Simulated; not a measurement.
# The cost of calculations on C4H12O2Si

C4H12O2Si (SMILES COC[SiH](C)OC) has 19 atoms, and is taken here as neutral and with spin multiplicity 1. A run at the CCSD(T)/def2-SVP level (162 basis functions) finished in 2.5 min, on 2 threads of an Intel Xeon at 2.5 GHz (Skylake/Cascade Lake). Every run below took under five minutes.

Neighbour distances include: Si–O 1.67 Å, Si–C 1.87 to 1.90 Å, C–O 1.40 to 1.42 Å, Si–H 1.50 Å. Single points, run with an electronic-structure code. Each one ran with 2 threads of an Intel Xeon at 2.5 GHz (Skylake/Cascade Lake).

| Method | Basis | Energy (hartree) | Correlation energy (hartree) | Wall time | Notes |
| --- | --- | --- | --- | --- | --- |
| MP2 | def2-TZVPP (396 functions) | −598.58054 | −1.29792 | 46 s | 11 frozen orbitals |
| CCSD(T) | def2-SVP (162 functions) | −597.96484 | −1.14832 | 2.5 min | 11 frozen orbitals |

No ratio is drawn from the two times, since the runs differ in settings.

Another geometry was used too. Neighbour distances include: Si–O 1.62 Å, Si–C 1.89 to 1.92 Å, C–O 1.40 to 1.42 Å, Si–H 1.47 Å. Single point, run with an electronic-structure code. Settings: def2-SVP (162 functions); no search from other starts. r²SCAN-D4 took 6.3 s on 2 threads of an Intel Xeon at 2.5 GHz (Skylake/Cascade Lake). Result: energy −599.07687 hartree, HOMO–LUMO gap 6.96 eV.

The CCSD(T)/def2-SVP run was launched with `dft run input.yaml --threads 2 --pin off --max-ram 5220MiB --events-out events.jsonl --progress --plain --runs-dir runs`.

Each time is the wall time of a single run on a shared host, where other jobs can slow it. The program was a development build of December 2026, and later builds may differ in speed. Unless noted, its times include a search for a lower state from other starts. Results belong to these settings; their convergence is not shown here.
